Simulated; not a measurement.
# What HF and r²SCAN cost for CH9N3Zr

CH9N3Zr has 14 atoms, and is taken here as neutral and with spin multiplicity 1. A run at the r²SCAN-D4/def2-SVP level (132 basis functions) took 4.2 s, on 2 threads of an Arm Neoverse V1.

Neighbour distances include: Zr–N 2.07 to 2.72 Å, Zr–C 2.28 Å, N–N 1.43 to 1.47 Å, Zr–H 1.82 to 1.85 Å. Single points, computed with an electronic-structure code. Each run used 2 threads of an Arm Neoverse V1.

| Method | Basis | Energy (hartree) | HOMO–LUMO gap (eV) | Wall time | Notes |
| --- | --- | --- | --- | --- | --- |
| r²SCAN-D4 | def2-SVP (132 functions) | −254.47361 | 3.09 | 4.2 s | no search from other starts; core potential |
| HF | STO-3G (56 functions) | −3707.04190 | – | 0.58 s |  |

No cost ratio is given, since the runs differ in settings.

The r²SCAN-D4/def2-SVP run was launched with `dft run input.yaml --threads 2 --pin off --max-ram 6090MiB --events-out events.jsonl --progress --plain --runs-dir runs`.

Each time is the wall time of a single run on a shared host, where other jobs can slow it. The times of the program are those of a development build of December 2026. Unless noted, its times include a search for a lower state from other starts. Results belong to these settings; their convergence is not shown here.
